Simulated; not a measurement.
# How long does RPA@PBE take for C12H20AgN2O2?

C12H20AgN2O2 has 37 atoms, and is taken here as neutral and with spin multiplicity 2. A run at the RPA@PBE/def2-SVP level (355 basis functions) finished in 31 s, on one NVIDIA H100 GPU and 2 threads of an AMD EPYC 7R13 (Zen 3), building on an earlier run. Every run below took under a minute.

Neighbour distances include: Ag–O 2.23 to 2.36 Å, Ag–N 2.33 to 2.53 Å, C–O 1.28 Å, C–N 1.46 to 1.48 Å. Single points, computed with an electronic-structure code. Settings: unrestricted; no search from other starts; core potential; started from an earlier run. Each one ran with one NVIDIA H100 GPU and 2 threads of an AMD EPYC 7R13 (Zen 3).
- PBE-D4 (def2-SVP, 355 functions): 24 s; energy −874.84357 hartree
- r²SCAN-D4 (def2-TZVP, 656 functions; density fitting): 30 s; energy −876.18136 hartree
- PBE0-D4 (def2-SVP, 355 functions): 21 s; energy −874.88418 hartree
- MP2 (def2-SVP, 355 functions; 16 frozen orbitals): 25 s; energy −872.88905 hartree, correlation energy −2.67903 hartree
- RPA@PBE (def2-SVP, 355 functions; 16 frozen orbitals): 31 s; energy −874.26541 hartree, correlation energy −4.23060 hartree

No ratio to PBE-D4/def2-SVP is drawn for the higher levels, because of different settings or a start from an earlier run. ⟨S²⟩ of the unrestricted determinant reaches 1.06, against 0.75 for a pure spin state. A busy host probably lengthened these runs.

The RPA@PBE/def2-SVP run was launched with `dft run in.yaml --threads 2 --pin off --events-out ev --progress --plain --max-ram 32768MiB --backend cuda --devices 0, --max-vram 18GiB`.

Times are wall-clock times, each measured once on a shared host, where other jobs can slow it. Other jobs may have used the GPU too. The program was a development build of December 2026, and later builds may differ in speed. The results hold for the settings shown, and need not be converged.
